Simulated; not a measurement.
# C5H8O2S at 3 levels of theory: results, times and hardware

C5H8O2S (SMILES CC(=O)C(S)=C(C)O) has 16 atoms, and is taken here as neutral and with spin multiplicity 1. A run at the CCSD(T)/def2-SVP level (156 basis functions) took 2.3 min, on 2 threads of an Intel Xeon at 2.5 GHz (Skylake/Cascade Lake).

Neighbour distances include: C–S 1.78 Å, C–O 1.23 to 1.36 Å, C–C 1.37 to 1.51 Å, S–H 1.37 Å. Single points, computed with an electronic-structure code. Each one ran with 2 threads of an Intel Xeon at 2.5 GHz (Skylake/Cascade Lake).
- MP2 (def2-TZVPP, 371 functions; 12 frozen orbitals): 51 s; energy −742.84868 hartree, correlation energy −1.47524 hartree
- CCSD(T) (def2-SVP, 156 functions; 12 frozen orbitals): 2.3 min; energy −742.12637 hartree, correlation energy −1.28781 hartree

No ratio is drawn from the two times, since the runs differ in settings.

Another geometry was used too. Neighbour distances include: C–S 1.80 Å, C–O 1.22 to 1.34 Å, C–C 1.36 to 1.50 Å, S–H 1.34 Å. Single point, run with an electronic-structure code. Settings: def2-SVP (156 functions); no search from other starts. r²SCAN-D4 took 6.3 s on 2 threads of an Intel Xeon at 2.5 GHz (Skylake/Cascade Lake). Result: energy −743.38010 hartree, HOMO–LUMO gap 3.16 eV.

The CCSD(T)/def2-SVP run was launched with `dft run input.yaml --threads 2 --pin off --max-ram 5220MiB --events-out events.jsonl --progress --plain --runs-dir runs`.

Each time is the wall time of a single run on a host shared with other jobs, which makes it rough. The program was a development build of December 2026, and later builds may differ in speed. Unless noted, its times include a search for a lower state from other starts. Results belong to these settings; their convergence is not shown here.
